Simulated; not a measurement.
How long does CCSD(T) take for SiNH5Cl2?

SiNH5Cl2 has 9 atoms, and is taken here as neutral and with spin multiplicity 1. A run at the CCSD(T)/def2-TZVPP level (227 basis functions) took 86 s, on 4 threads of an Arm Neoverse V1. Every run below took under five minutes.

Neighbour distances include: Si–Cl 2.04 to 2.05 Å, Si–N 1.69 Å, Si–H 1.47 Å, N–H 1.01 Å. No bond of normal length joins SiNH3Cl2 and H2, which come within 2.83 Å. The geometry need not be a minimum. Single points, computed with an electronic-structure code. Hardware for each run: 4 threads of an Arm Neoverse V1.

Method     Basis                       Energy (hartree)  Correlation energy (hartree)  HOMO–LUMO gap (eV)  Wall time  Notes
LDA        def2-TZVPP (227 functions)  −1263.20036       –                             –                   1.1 s
PBE-D4     def2-TZVPP (227 functions)  −1267.23307       –                             –                   1.9 s
B97M-V     def2-TZVPP (227 functions)  −1267.50837       –                             –                   9.5 s
r²SCAN-D4  def2-TZVPP (227 functions)  −1267.71338       –                             –                   4.1 s
HF         STO-3G (37 functions)       −1251.49321       –                             –                   0.10 s
B3LYP-D4   def2-TZVPP (227 functions)  −1267.89744       –                             –                   2.6 s
PBE0-D4    def2-TZVPP (227 functions)  −1267.34283       –                             8.71                3.0 s
ωB97M-V    def2-TZVPP (227 functions)  −1267.73287       –                             –                   8.5 s
PBE-QIDH   def2-TZVPP (227 functions)  −1267.08341       –                             –                   4.8 s      16 frozen orbitals
MP2        def2-QZVPP (417 functions)  −1266.32005       −0.81039                      –                   16 s       16 frozen orbitals
RPA@PBE    def2-TZVPP (227 functions)  −1266.66740       −1.24608                      –                   4.4 s      16 frozen orbitals
CCSD(T)    def2-TZVPP (227 functions)  −1266.29999       −0.82843                      –                   86 s       16 frozen orbitals

With matching settings and hardware, PBE-QIDH/def2-TZVPP took about 2.6 times as long as PBE-D4/def2-TZVPP, RPA@PBE/def2-TZVPP about 2.4 times and CCSD(T)/def2-TZVPP about 46 times. No ratio to PBE-D4/def2-TZVPP is drawn for MP2/def2-QZVPP, since the runs differ in settings.

The CCSD(T)/def2-TZVPP run was launched with:
    dft run in.yaml --threads 4 --pin off --events-out ev --progress --plain --max-ram 9574MiB

Times are wall-clock times, each measured once on a host shared with other jobs, which makes it rough. The times of the program are those of a development build of December 2026. Unless noted, its times include a search for a lower state from other starts. Results belong to these settings; their convergence is not shown here.
